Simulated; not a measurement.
# TaCu2TlS4: results and run times by method

The system is a crystal of composition TaCu2TlS4. A run at the HSE06 level (16 atoms, 2×4×4 k mesh) took 3.3 min, on one NVIDIA H100 GPU and 2 threads of an AMD EPYC 7R13 (Zen 3).

Cell: 16 atoms, space group Ama2, edges of 7.296, 9.434 and 9.434 Å, angles of 146.2°, 90° and 90°, 22.57 Å³ per atom. Single points with forces, stress and bands on a path, computed with an electronic-structure code. Settings: no spin polarisation. Hardware for each run: one NVIDIA H100 GPU and 2 threads of an AMD EPYC 7R13 (Zen 3).

| Method | Basis | k mesh | Gap (eV) | Pressure (GPa) | Largest force (eV/Å) | Wall time | Notes |
| --- | --- | --- | --- | --- | --- | --- | --- |
| PBE | PAW, 420 eV | 4×6×6 | 1.64 | 2.8 | 0.233 | 14 s | also fields on a grid |
| r²SCAN | PAW, 500 eV | 4×6×6 | 1.85 | 1.0 | 0.041 | 12 s |  |
| HSE06 | PAW, 420 eV | 2×4×4 | 2.56 | 1.8 | 0.275 | 3.3 min |  |
| PBE0 | PAW, 420 eV | 2×4×4 | 3.26 | 1.8 | 0.276 | 3.2 min |  |

No ratio to PBE is drawn for r²SCAN, HSE06 or PBE0, since the runs differ in settings.

Starting cell: 16 atoms, space group Ama2, edges of 7.344, 9.777 and 9.777 Å, angles of 147.2°, 90° and 90°, 23.74 Å³ per atom. Relaxation of cell and atoms, run with an electronic-structure code. Settings: plane waves to 500 eV with PAW; a 4×4×4 k mesh; no spin polarisation. r²SCAN+rVV10 took 48 s on one NVIDIA H100 GPU and 2 threads of an AMD EPYC 7R13 (Zen 3). Result: relaxed volume 22.57 Å³/atom, gap 1.83 eV.

Each time is the wall time of a single run on a host shared with other jobs, which makes it rough. Other jobs may have used the GPU too. The times of the program are those of a development build of December 2026. Gaps are read on the k mesh, which can miss the band edges. The results hold for the settings shown, and need not be converged.
